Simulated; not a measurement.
The cost of calculations on COSSi

COSSi (SMILES S=C1O[Si]1) has 4 atoms, and is taken here as neutral and with spin multiplicity 1. A run at the CCSD(T)/def2-TZVPP level (146 basis functions) finished in 6.3 s, on 2 threads of an Arm Neoverse V2. Every run below took under ten seconds.

Neighbour distances: C–S 1.60 Å, Si–O 1.71 Å, Si–C 1.83 Å, C–O 1.37 Å. Single points, computed with an electronic-structure code. Each run used 2 threads of an Arm Neoverse V2.

Method   Basis                       Energy (hartree)  Correlation energy (hartree)  HOMO–LUMO gap (eV)  Dipole (D)  Wall time  Notes
PBE0     def2-TZVPD (166 functions)  −800.64026        –                             2.98                3.47        2.6 s      also forces
CCSD(T)  def2-TZVPP (146 functions)  −799.89474        −0.69997                      –                   –           6.3 s      12 frozen orbitals

No cost ratio is given, since the runs differ in settings.

Another geometry was used too. Neighbour distances: C–S 1.60 Å, Si–O 1.77 Å, Si–C 1.88 Å, C–O 1.34 Å. Single point, run with an electronic-structure code. Settings: def2-SVP (64 functions); no search from other starts. r²SCAN-D4 took 0.81 s on 2 threads of an Arm Neoverse V2. Result: energy −800.53777 hartree.

The CCSD(T)/def2-TZVPP run was launched with:
    dft run input.yaml --threads 2 --pin off --max-ram 4350MiB --events-out events.jsonl --progress --plain --runs-dir runs

Times are wall-clock times, each measured once on a shared host, where other jobs can slow it. The program was a development build of December 2026, and later builds may differ in speed. Unless noted, its times include a search for a lower state from other starts. The results hold for the settings shown, and need not be converged.
